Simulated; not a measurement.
# What PBE and MP2 cost for Ag6

Ag6 has 6 atoms, and is taken here with a charge of −1 and with spin multiplicity 2. A run at the MP2/def2-TZVPD level (240 basis functions) finished in 52 s, on 4 threads of an Arm Neoverse N1, building on an earlier run. Every run below took under five minutes.

Neighbour distances: Ag–Ag 2.73 to 2.88 Å. Single points, computed with an electronic-structure code. Settings: def2-TZVPD (240 functions); unrestricted; no search from other starts; core potential; started from an earlier run. Hardware for each run: 4 threads of an Arm Neoverse N1.

| Method | Energy (hartree) | Correlation energy (hartree) | Wall time | Notes |
| --- | --- | --- | --- | --- |
| LDA | −880.69515 | – | 8.0 s |  |
| PBE-D4 | −882.28197 | – | 18 s | also forces |
| r²SCAN-D4 | −882.48227 | – | 42 s |  |
| PBE0-D4 | −882.13654 | – | 36 s |  |
| ωB97M-V | −881.73231 | – | 2.8 min |  |
| MP2 | −879.78434 | −2.98478 | 52 s | no frozen orbitals |

No ratio to PBE-D4 is drawn for the higher levels, since the runs differ in settings. The highest filled level lies above zero in at least one run, where the extra charge is then held only by the finite basis. ⟨S²⟩ of the unrestricted determinant reaches 1.03, against 0.75 for a pure spin state.

The MP2 run was launched with `dft run in.yaml --threads 4 --pin off --events-out ev --progress --plain --max-ram 8704MiB`.

Each time is the wall time of a single run on a host shared with other jobs, which makes it rough. The program was a development build of December 2026, and later builds may differ in speed. Results belong to these settings; their convergence is not shown here.
